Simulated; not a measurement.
# The cost of calculations on SiCl2F2

SiCl2F2 has 5 atoms, and is taken here as neutral and with spin multiplicity 3, which need not be its ground state. A run at the PBE0-D4/def2-TZVP level (173 basis functions) took 9.5 s, on 4 threads of an Arm Neoverse V2. Every run below took under a minute.

Neighbour distances: Si–Cl 2.02 Å, Si–F 1.60 Å. Single points, run with an electronic-structure code. Settings: def2-TZVP (173 functions); unrestricted; no search from other starts. Each one ran with 4 threads of an Arm Neoverse V2.

| Method | Energy (hartree) | Wall time | Notes |
| --- | --- | --- | --- |
| PBE-D4 | −1408.98128 | 2.8 s | started from an earlier run |
| r²SCAN-D4 | −1409.51215 | 13 s | started from an earlier run |
| PBE0-D4 | −1409.06022 | 9.5 s |  |

No ratio to PBE-D4 is drawn for r²SCAN-D4 or PBE0-D4, because of different settings or a start from an earlier run.

The PBE0-D4 run was launched with `dft run in.yaml --threads 4 --pin off --events-out ev --progress --plain --max-ram 3916MiB`.

Times are wall-clock times, each measured once on a shared host, where other jobs can slow it. The times of the program are those of a development build of December 2026. Results belong to these settings; their convergence is not shown here.
